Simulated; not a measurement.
Timings for Si2H5S: PBE and PBE0

Si2H5S has 8 atoms, and is taken here with a charge of −1 and with spin multiplicity 1. A geometry optimisation at the PBE0-D4/def2-TZVPD level (177 basis functions) finished in 29 s, on 2 threads of an Intel Xeon 6975P-C (Granite Rapids).

Neighbour distances at the start: Si–S 2.13 to 2.23 Å, Si–Si 2.47 Å, Si–H 1.47 to 1.52 Å. Geometry optimisations, run with an electronic-structure code.

Method   Basis                       Energy (hartree)  Wall time  Hardware                                        Notes
PBE      def2-SVP (79 functions)     −979.44069        17 s       1 thread, Arm Neoverse V2                       no search from other starts
PBE0-D4  def2-TZVPD (177 functions)  −979.89602        29 s       2 threads, Intel Xeon 6975P-C (Granite Rapids)

No cost ratio is given, since the runs differ in hardware and settings.

The PBE0-D4/def2-TZVPD run was launched with:
    dft run in.yaml --threads 2 --pin off --events-out ev --progress --plain --max-ram 4352MiB

Each time is the wall time of a single run on a host shared with other jobs, which makes it rough. The times of the program are those of a development build of December 2026. Unless noted, its times include a search for a lower state from other starts. Results belong to these settings; their convergence is not shown here.
